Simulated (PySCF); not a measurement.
# How long does PBE0 take for C5H7FN2O?

C5H7FN2O has 16 atoms, and is taken here as neutral and with spin multiplicity 1. An NMR calculation at the PBE0/pcSseg-1 level (188 basis functions) finished in 27 s in PySCF, on 1 thread of an Arm Neoverse V1.

Neighbour distances include: C–F 1.32 Å, C–O 1.34 to 1.41 Å, N–N 1.33 Å, C–N 1.31 to 1.36 Å. NMR calculations, computed with PySCF 2.14.0 (with in-house routines). Settings: pcSseg-1 (188 functions); density fitting. Hardware for each run: 1 thread of an Arm Neoverse V1.

| Method | Mean C shielding (ppm) | Mean H shielding (ppm) | HOMO–LUMO gap (eV) | Wall time |
| --- | --- | --- | --- | --- |
| BP86 | 84.0 | 27.60 | 4.68 | 41 s |
| PBE0 | 87.9 | 27.57 | 6.80 | 27 s |

At the same numerical settings on the same kind of machine, PBE0 took about 0.66 times as long as BP86. A ratio under one can come from fewer iterations or a quieter host.

Each time is the wall time of a single run on a shared host, where other jobs can slow it. Results belong to these settings; their convergence is not shown here.
